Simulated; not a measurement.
# What PBE and r²SCAN cost for ZrCu2Cd

The system is a crystal of composition ZrCu2Cd. A relaxation of cell and atoms at the r²SCAN level (4 atoms, 12×12×12 k mesh) finished in 2.0 min, on 1 thread of an Arm Neoverse V1. Every run below took under five minutes.

Starting cell: 4 atoms, space group Fm-3m, edges of 4.494 Å, angles of 60°, 16.05 Å³ per atom. Relaxations of cell and atoms, run with an electronic-structure code. Settings: a 12×12×12 k mesh; no spin polarisation.

| Method | Basis | Relaxed volume (Å³/atom) | Gap (eV) | Wall time | Hardware |
| --- | --- | --- | --- | --- | --- |
| PBE | PAW, 420 eV | 16.46 | none | 49 s | 1 thread, Intel Xeon Platinum 8259CL (Cascade Lake) |
| r²SCAN | PAW, 500 eV | 16.01 | none | 2.0 min | 1 thread, Arm Neoverse V1 |

No cost ratio is given, since the runs differ in hardware and settings.

The r²SCAN run was launched with `dft run input.yaml --threads 1 --pin off --max-ram 2560MiB --backend cpu --events-out ev --progress --plain --runs-dir out`.

Each time is the wall time of a single run on a shared host, where other jobs can slow it. The times of the program are those of a development build of December 2026. The results hold for the settings shown, and need not be converged.
